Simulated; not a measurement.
# Timings for Ga4SbN3: PBE and r²SCAN

The system is a crystal of composition Ga4SbN3. A run at the r²SCAN level (8 atoms, 8×4×4 k mesh) took 22 s, on 4 threads of an Arm Neoverse V1.

Cell: 8 atoms, space group Amm2, edges of 3.224, 6.460 and 6.460 Å, angles of 73.1°, 90° and 90°, 16.09 Å³ per atom. Single points with forces, stress, bands on a path and fields on a grid, run with an electronic-structure code. Settings: an 8×4×4 k mesh; no spin polarisation. Hardware for each run: 4 threads of an Arm Neoverse V1.

| Method | Basis | Gap (eV) | Pressure (GPa) | Largest force (eV/Å) | Wall time |
| --- | --- | --- | --- | --- | --- |
| PBE | PAW, 420 eV | none | 3.8 | 0.339 | 19 s |
| r²SCAN | PAW, 500 eV | none | 0.0 | 0.003 | 22 s |

No ratio is drawn from the two times, since the runs differ in settings.

Starting cell: 8 atoms, space group Amm2, edges of 3.260, 6.542 and 6.542 Å, angles of 73.1°, 90° and 90°, 16.68 Å³ per atom. Relaxation of cell and atoms, run with an electronic-structure code. Settings: plane waves to 500 eV with PAW; an 8×4×4 k mesh; no spin polarisation. r²SCAN took 1.7 min on 4 threads of an Arm Neoverse V1. Result: relaxed volume 16.09 Å³/atom, no gap.

The r²SCAN (single point) run was launched with `dft run input.yaml --threads 4 --pin off --max-ram 6451MiB --backend cpu --events-out ev --progress --plain --runs-dir out`.

Times are wall-clock times, each measured once on a host shared with other jobs, which makes it rough. The times of the program are those of a development build of December 2026. Results belong to these settings; their convergence is not shown here.
